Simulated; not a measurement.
# Timings for CoH6O3F3: PBE, MP2 and more

CoH6O3F3 has 13 atoms, and is taken here with a charge of −1 and with spin multiplicity 2. A run at the MP2/def2-TZVPD level (342 basis functions) finished in 77 s, on 4 threads of an Intel Xeon Platinum 8488C (Sapphire Rapids), building on an earlier run. Every run below took under five minutes.

Neighbour distances: Co–F 1.86 to 1.98 Å, Co–O 2.15 to 2.18 Å, O–H 0.97 to 1.00 Å. No bond of normal length joins CoH4O2F3 and H2O, which come within 1.81 Å. Single points, run with an electronic-structure code. Settings: def2-TZVPD (342 functions); unrestricted; no search from other starts; started from an earlier run. Hardware for each run: 4 threads of an Intel Xeon Platinum 8488C (Sapphire Rapids).

| Method | Energy (hartree) | Correlation energy (hartree) | Wall time | Notes |
| --- | --- | --- | --- | --- |
| PBE-D4 | −1911.30385 | – | 23 s |  |
| revPBE-D4 | −1911.79342 | – | 26 s |  |
| B97M-V | −1911.56831 | – | 71 s |  |
| r²SCAN-D4 | −1911.81821 | – | 39 s |  |
| HF | −1908.20652 | – | 59 s |  |
| LC-ωPBE | −1911.58074 | – | 45 s |  |
| PBE0-D4 | −1911.29422 | – | 54 s |  |
| ωB97M-V | −1911.82272 | – | 3.7 min |  |
| MP2 | −1910.28127 | −2.07474 | 77 s | 11 frozen orbitals |

No ratio to PBE-D4 is drawn for the higher levels, because of a start from an earlier run. ⟨S²⟩ of the unrestricted determinant reaches 1.67, against 0.75 for a pure spin state.

The MP2 run was launched with `dft run in.yaml --threads 4 --pin off --events-out ev --progress --plain --max-ram 8704MiB`.

Times are wall-clock times, each measured once on a host shared with other jobs, which makes it rough. The times of the program are those of a development build of December 2026. The results hold for the settings shown, and need not be converged.
